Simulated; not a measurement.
# What PBE and r²SCAN cost for Mg8CuO8

The system is a supercell of composition Mg8CuO8 with a charge of +1 per cell. A relaxation of the atoms at the r²SCAN-D3(BJ) level (17 atoms, 2×2×2 k mesh) took 44 s, on 2 threads of an Arm Neoverse V2. Every run below took under a minute.

Starting cell: 17 atoms, edges of 5.957 Å, angles of 60°, 8.79 Å³ per atom. Relaxation of the atoms, computed with an electronic-structure code. Settings: plane waves to 500 eV with PAW (an earlier set); a 2×2×2 k mesh; no spin polarisation. r²SCAN-D3(BJ) took 44 s on 2 threads of an Arm Neoverse V2. Result: gap 3.40 eV.

Another structure of this composition, at the start: 17 atoms, edges of 5.959 Å, angles of 60°, 8.80 Å³ per atom. Relaxation of the atoms, run with an electronic-structure code. Settings: plane waves to 420 eV with PAW (an earlier set); a 2×2×2 k mesh; no spin polarisation. PBE-D3(BJ) took 30 s on 1 thread of an Arm Neoverse V2. Result: gap 2.77 eV.

The r²SCAN-D3(BJ) run was launched with `dft run input.yaml --threads 2 --pin off --max-ram 5120MiB --backend cpu --events-out ev --progress --plain --runs-dir out`.

Times are wall-clock times, each measured once on a host shared with other jobs, which makes it rough. The program was a development build of December 2026, and later builds may differ in speed. Gaps lie between the cell's highest filled and lowest empty level on the k mesh. Results belong to these settings; their convergence is not shown here.
